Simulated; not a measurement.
CH5AlNSi: results and run times by method

CH5AlNSi has 9 atoms, and is taken here with a charge of +1 and with spin multiplicity 1. A run at the CCSD(T)/def2-TZVPP level (216 basis functions) finished in 56 s, on 2 threads of an Intel Xeon Platinum 8259CL (Cascade Lake).

Neighbour distances include: Al–Si 2.60 Å, Si–N 1.53 Å, C–N 1.41 Å, Al–H 1.56 Å. Single points, run with an electronic-structure code. Settings: def2-TZVPP (216 functions). Hardware for each run: 2 threads of an Intel Xeon Platinum 8259CL (Cascade Lake).

Method     Energy (hartree)  Correlation energy (hartree)  HOMO–LUMO gap (eV)  Wall time  Notes
PBE-D4     −627.12473        –                             –                   3.7 s
r²SCAN-D4  −627.41194        –                             –                   4.4 s
B3LYP-D4   −627.58215        –                             –                   4.1 s
PBE0-D4    −627.17329        –                             4.62                4.2 s
ωB97M-V    −627.43981        –                             –                   11 s
CCSD(T)    −626.44612        −0.61412                      –                   56 s       12 frozen orbitals

At the same numerical settings on the same kind of machine, r²SCAN-D4 took about 1.2 times as long as PBE-D4, ωB97M-V about 3.0 times and CCSD(T) about 15 times.

The CCSD(T) run was launched with:
    dft run in.yaml --threads 2 --pin off --events-out ev --progress --plain --max-ram 4352MiB

Times are wall-clock times, each measured once on a shared host, where other jobs can slow it. The program was a development build of December 2026, and later builds may differ in speed. Unless noted, its times include a search for a lower state from other starts. Results belong to these settings; their convergence is not shown here.
